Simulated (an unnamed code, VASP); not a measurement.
What PBE and HSE06 cost for Ga3AlP4

The system is a crystal of composition Ga3AlP4. A run at the HSE06 level (8 atoms, 4×2×2 k mesh) finished in 52 s in the unnamed code, on 4 threads of an Intel Xeon at 2.6 GHz (Ice Lake).

Cell: 8 atoms, space group Amm2, edges of 3.862, 6.683 and 6.683 Å, angles of 70.6°, 90° and 90°, 20.33 Å³ per atom. Single points with forces, stress and bands on a path, run with the unnamed code. Settings: no spin polarisation. Each one ran with 4 threads of an Intel Xeon at 2.6 GHz (Ice Lake).

Method  Basis        k mesh  Gap (eV)  Pressure (GPa)  Largest force (eV/Å)  Wall time  Notes
PBE     PAW, 420 eV  6×4×4   1.57      2.2             0.070                 9.8 s
r²SCAN  PAW, 500 eV  6×4×4   1.87      0.0             0.002                 8.0 s
HSE06   PAW, 420 eV  4×2×2   2.26      0.5             0.068                 52 s       also fields on a grid
PBE0    PAW, 420 eV  4×2×2   2.94      0.3             0.061                 53 s

No ratio to PBE is drawn for r²SCAN, HSE06 or PBE0, since the runs differ in settings.

Starting cell: 8 atoms, space group Amm2, edges of 3.897, 6.741 and 6.741 Å, angles of 70.6°, 90° and 90°, 20.88 Å³ per atom. Relaxation of cell and atoms, computed with VASP 6.6.1. Settings: plane waves to 600 eV with PAW (Al, Ga_d, P); a 6×4×4 k mesh; no spin polarisation; r²SCAN. Result: relaxed volume 20.32 Å³/atom, gap 1.88 eV.

The HSE06 run was launched with:
    dft run input.yaml --threads 4 --pin off --max-ram 6451MiB --backend cpu --events-out ev --progress --plain --runs-dir out

Times are wall-clock times, each measured once on a shared host, where other jobs can slow it. The times of the unnamed code are those of a development build of December 2026. Gaps are read on the k mesh, which can miss the band edges. Results belong to these settings; their convergence is not shown here.
